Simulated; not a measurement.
What HF and r²SCAN cost for C5H3BrO2S

C5H3BrO2S (SMILES O=c1c(O)cscc1Br) has 12 atoms, and is taken here as neutral and with spin multiplicity 1. A run at the r²SCAN-D4/def2-SVP level (163 basis functions) needed 3.3 s, on 4 threads of an Arm Neoverse V1. Every run below took under ten seconds.

Neighbour distances include: C–Br 1.90 Å, C–S 1.71 to 1.72 Å, C–O 1.23 to 1.34 Å, C–C 1.35 to 1.47 Å. Single points, computed with an electronic-structure code. Each one ran with 4 threads of an Arm Neoverse V1.

Method     Basis                     Energy (hartree)  Wall time  Notes
r²SCAN-D4  def2-SVP (163 functions)  −3314.21873       3.3 s      no search from other starts
HF         STO-3G (65 functions)     −3274.23928       0.42 s

No ratio is drawn from the two times, since the runs differ in settings.

The r²SCAN-D4/def2-SVP run was launched with:
    dft run input.yaml --threads 4 --pin off --max-ram 7830MiB --events-out events.jsonl --progress --plain --runs-dir runs

Times are wall-clock times, each measured once on a shared host, where other jobs can slow it. The program was a development build of December 2026, and later builds may differ in speed. Unless noted, its times include a search for a lower state from other starts. Results belong to these settings; their convergence is not shown here.
